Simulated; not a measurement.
Timings for CH4FO: PBE, CCSD(T) and more

CH4FO has 7 atoms, and is taken here as neutral and with spin multiplicity 2. A run at the CCSD(T)/def2-TZVPP level (149 basis functions) needed 33 s, on 2 threads of an Intel Xeon 6975P-C (Granite Rapids). Every run below took under a minute.

Neighbour distances: C–F 1.33 Å, O–H 0.96 Å, C–H 1.08 Å. No bond of normal length joins H2O and CH2F, which come within 2.45 Å. Single points, computed with an electronic-structure code. Settings: unrestricted. Each run used 2 threads of an Intel Xeon 6975P-C (Granite Rapids).

Method     Basis                       Energy (hartree)  Correlation energy (hartree)  Wall time  Notes
LDA        def2-TZVPP (149 functions)  −214.02046        –                             0.95 s
PBE-D4     def2-TZVPP (149 functions)  −215.36790        –                             1.5 s
B97M-V     def2-TZVPP (149 functions)  −215.53185        –                             5.5 s
r²SCAN-D4  def2-TZVPP (149 functions)  −215.49542        –                             2.3 s
HF         STO-3G (19 functions)       −211.49724        –                             0.10 s
B3LYP-D4   def2-TZVPP (149 functions)  −215.60854        –                             1.5 s
PBE0-D4    def2-TZVPP (149 functions)  −215.37293        –                             1.7 s
ωB97M-V    def2-TZVPP (149 functions)  −215.51819        –                             4.5 s
PBE-QIDH   def2-TZVPP (149 functions)  −215.34295        –                             2.5 s      3 frozen orbitals
MP2        def2-QZVPP (291 functions)  −215.25722        −0.71524                      8.5 s      3 frozen orbitals
RPA@PBE    def2-TZVPP (149 functions)  −215.54332        −1.04641                      3.8 s      3 frozen orbitals
CCSD(T)    def2-TZVPP (149 functions)  −215.23298        −0.70150                      33 s       3 frozen orbitals

No ratio to PBE-D4/def2-TZVPP is drawn for the higher levels, because of different settings or searches for a lower state.

The CCSD(T)/def2-TZVPP run was launched with:
    dft run in.yaml --threads 2 --pin off --events-out ev --progress --plain --max-ram 4352MiB

Times are wall-clock times, each measured once on a shared host, where other jobs can slow it. The times of the program are those of a development build of December 2026. Unless noted, its times include a search for a lower state from other starts. The results hold for the settings shown, and need not be converged.
